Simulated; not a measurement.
# What PBE and CCSD(T) cost for C2H8NOSi

C2H8NOSi (SMILES CN(C)[SiH]O) has 13 atoms, and is taken here as neutral and with spin multiplicity 2. A run at the CCSD(T)/def2-TZVPP level (278 basis functions) finished in 19 s, on one NVIDIA H100 GPU and 2 threads of an AMD EPYC 7R13 (Zen 3). Every run below took under a minute.

Neighbour distances include: Si–O 1.65 Å, Si–N 1.72 Å, C–N 1.44 Å, Si–H 1.50 Å. Single points, run with an electronic-structure code. Settings: unrestricted. Hardware for each run: one NVIDIA H100 GPU and 2 threads of an AMD EPYC 7R13 (Zen 3).

| Method | Basis | Energy (hartree) | Correlation energy (hartree) | Dipole (D) | Wall time | Notes |
| --- | --- | --- | --- | --- | --- | --- |
| PBE-D4 | def2-TZVPP (278 functions) | −500.19988 | – | 2.40 | 2.9 s | also forces |
| r²SCAN-D4 | def2-TZVPP (278 functions) | −500.46125 | – | 2.34 | 5.0 s | also forces |
| B3LYP-D4 | def2-TZVPP (278 functions) | −500.64603 | – | 2.31 | 3.1 s | also forces |
| PBE0-D4 | def2-TZVPP (278 functions) | −500.24436 | – | – | 5.5 s |  |
| ωB97M-V | def2-TZVPP (278 functions) | −500.48371 | – | 2.20 | 4.9 s | also forces |
| B2PLYP | def2-TZVPP (278 functions) | −500.31141 | – | – | 6.0 s | 9 frozen orbitals |
| MP2 | def2-QZVPP (538 functions) | −499.74835 | −0.97201 | – | 7.0 s | 9 frozen orbitals |
| CCSD(T) | def2-TZVPP (278 functions) | −499.74333 | −0.98689 | – | 19 s | 9 frozen orbitals |

No ratio to PBE-D4/def2-TZVPP is drawn for the higher levels, because of different settings or searches for a lower state.

The CCSD(T)/def2-TZVPP run was launched with `dft run in.yaml --threads 2 --pin off --events-out ev --progress --plain --max-ram 22528MiB --backend cuda --devices 0, --max-vram 18GiB`.

Each time is the wall time of a single run on a host shared with other jobs, which makes it rough. Other jobs may have used the GPU too. The times of the program are those of a development build of December 2026. Unless noted, its times include a search for a lower state from other starts. Results belong to these settings; their convergence is not shown here.
